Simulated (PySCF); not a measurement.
# What BHandHLYP and PBE0 cost for C6H10O

C6H10O (SMILES COC1C(C)=C1C) has 17 atoms, and is taken here as neutral and with spin multiplicity 1. An NMR calculation at the PBE0/6-311+G(2d,p) level (249 basis functions) needed 30 s in PySCF, on 1 thread of an Intel Xeon 6975P-C (Granite Rapids). Every run below took under a minute.

Neighbour distances: C–O 1.41 Å, C–C 1.31 to 1.50 Å, C–H 1.09 to 1.10 Å. NMR calculations, run with PySCF 2.14.0 (with in-house routines). Settings: 6-311+G(2d,p) (249 functions); density fitting.

| Method | Mean C shielding (ppm) | Mean H shielding (ppm) | HOMO–LUMO gap (eV) | Wall time | Hardware | Notes |
| --- | --- | --- | --- | --- | --- | --- |
| BHandHLYP | 123.1 | 29.50 | 8.63 | 31 s | 1 thread, Arm Neoverse V2 |  |
| PBE0 | 123.2 | 29.25 | 7.13 | 30 s | 1 thread, Intel Xeon 6975P-C (Granite Rapids) | also field gradients and fields on a grid |

No cost ratio is given, since the runs differ in hardware and settings.

Times are wall-clock times, each measured once on a shared host, where other jobs can slow it. The results hold for the settings shown, and need not be converged.
